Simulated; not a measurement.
# The cost of calculations on CH8BN2

CH8BN2 (SMILES [NH]C[BH2-][NH3+]) has 12 atoms, and is taken here as neutral and with spin multiplicity 2. A run at the r²SCAN-D4/def2-SVP level (96 basis functions) finished in 3.0 s, on 2 threads of an Arm Neoverse V1. Every run below took under ten seconds.

Neighbour distances include: C–N 1.38 Å, B–N 1.61 Å, B–C 1.74 Å, N–H 1.01 to 1.08 Å. Single points, computed with an electronic-structure code. Settings: unrestricted. Each one ran with 2 threads of an Arm Neoverse V1.

| Method | Basis | Energy (hartree) | Wall time | Notes |
| --- | --- | --- | --- | --- |
| r²SCAN-D4 | def2-SVP (96 functions) | −176.98211 | 3.0 s | no search from other starts |
| HF | STO-3G (28 functions) | −173.87445 | 0.14 s |  |

No ratio is drawn from the two times, since the runs differ in settings.

The r²SCAN-D4/def2-SVP run was launched with `dft run input.yaml --threads 2 --pin off --max-ram 4350MiB --events-out events.jsonl --progress --plain --runs-dir runs`.

Times are wall-clock times, each measured once on a host shared with other jobs, which makes it rough. The times of the program are those of a development build of December 2026. Unless noted, its times include a search for a lower state from other starts. The results hold for the settings shown, and need not be converged.
